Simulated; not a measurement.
# The cost of calculations on Li8Sn

Li8Sn has 9 atoms, and is taken here with a charge of +1 and with spin multiplicity 2. A run at the PBE0-D4/def2-TZVP level (162 basis functions) finished in 6.5 s, on 4 threads of an Arm Neoverse V1, building on an earlier run.

Neighbour distances: Li–Sn 2.67 to 2.69 Å, Li–Li 2.85 to 3.19 Å. Single points, run with an electronic-structure code. Settings: unrestricted; no search from other starts; core potential. Each run used 4 threads of an Arm Neoverse V1.

| Method | Basis | Energy (hartree) | Wall time | Notes |
| --- | --- | --- | --- | --- |
| PBE-D4 | def2-TZVP (162 functions) | −274.20095 | 3.8 s | started from an earlier run |
| r²SCAN-D4 | def2-TZVP (162 functions) | −274.42209 | 11 s | started from an earlier run |
| B3LYP | def2-mTZVP (100 functions) | −274.49364 | 6.0 s | also forces |
| PBE0-D4 | def2-TZVP (162 functions) | −274.24155 | 6.5 s | started from an earlier run |

No ratio to PBE-D4/def2-TZVP is drawn for r²SCAN-D4/def2-TZVP, B3LYP/def2-mTZVP or PBE0-D4/def2-TZVP, because of different settings or a start from an earlier run.

The PBE0-D4/def2-TZVP run was launched with `dft run in.yaml --threads 4 --pin off --events-out ev --progress --plain --max-ram 3916MiB`.

Each time is the wall time of a single run on a shared host, where other jobs can slow it. The times of the program are those of a development build of December 2026. Results belong to these settings; their convergence is not shown here.
